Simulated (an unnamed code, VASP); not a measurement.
# How long does PBE0 take for CdTe?

The system is a periodic cell of composition CdTe. A run at the PBE0 level (32 atoms, 1×1×1 k mesh) finished in 2.0 min in the unnamed code, on 8 threads of an AMD EPYC 7R43 (Zen 3).

Cell: 32 atoms, space group F-43m, edges of 11.356 Å, angles of 109.5°, 35.23 Å³ per atom. Single points with forces, computed with the unnamed code. Settings: no spin polarisation.

| Method | Basis | k mesh | Gap (eV) | Pressure (GPa) | Wall time | Hardware | Notes |
| --- | --- | --- | --- | --- | --- | --- | --- |
| PBE | PAW (an earlier set), 420 eV | 1×1×1 | 0.64 | – | 4.5 s | 8 threads, AMD EPYC 7R43 (Zen 3) |  |
| r²SCAN | PAW (an earlier set), 500 eV | 1×1×1 shifted | 2.76 | – | 7.3 s | 1 × NVIDIA H100 + 2 threads, AMD EPYC 7R13 (Zen 3) |  |
| PBE0 | PAW (an earlier set), 420 eV | 1×1×1 | 2.24 | 0.3 | 2.0 min | 8 threads, AMD EPYC 7R43 (Zen 3) | also stress |

No ratio to PBE is drawn for r²SCAN or PBE0, since the runs differ in hardware or settings. The gap is 1.60 eV wider with PBE0 than with PBE.

The cell is the same as above. Single points, run with VASP 6.6.1. Settings: no spin polarisation. Each run used 1 MPI rank on an Intel Xeon.

| Method | Basis | k mesh | Gap (eV) | Pressure (GPa) | Notes |
| --- | --- | --- | --- | --- | --- |
| PBE | PAW (Cd, Te), 500 eV | 1×1×1 | 0.64 | 1.5 |  |
| r²SCAN | PAW (Cd, Te), 550 eV | 1×1×1 shifted | 2.75 | 0.3 | symmetry off |
| r²SCANh | PAW (Cd, Te), 440 eV | 1×1×1 shifted | 3.34 | −0.2 | PRECFOCK = Fast; symmetry off; also fields on a grid |

Starting cell: 32 atoms, space group P1, edges of 11.355 Å, angles of 109.5°, 35.22 Å³ per atom. Relaxation of the atoms, run with the unnamed code. Settings: plane waves to 500 eV with PAW; a 2×2×2 shifted k mesh; no spin polarisation. r²SCAN took 4.6 min on 8 threads of an Arm Neoverse V2. Result: gap 2.68 eV.

The PBE0 run was launched with `dft run input.yaml --threads 8 --pin off --max-ram 19783MiB --backend cpu --events-out ev --progress --plain --runs-dir out`.

Each time is the wall time of a single run on a shared host, where other jobs can slow it. Other jobs may have used the GPU too. The times of the unnamed code are those of a development build of December 2026. Gaps are read on the k mesh, which can miss the band edges. The results hold for the settings shown, and need not be converged.
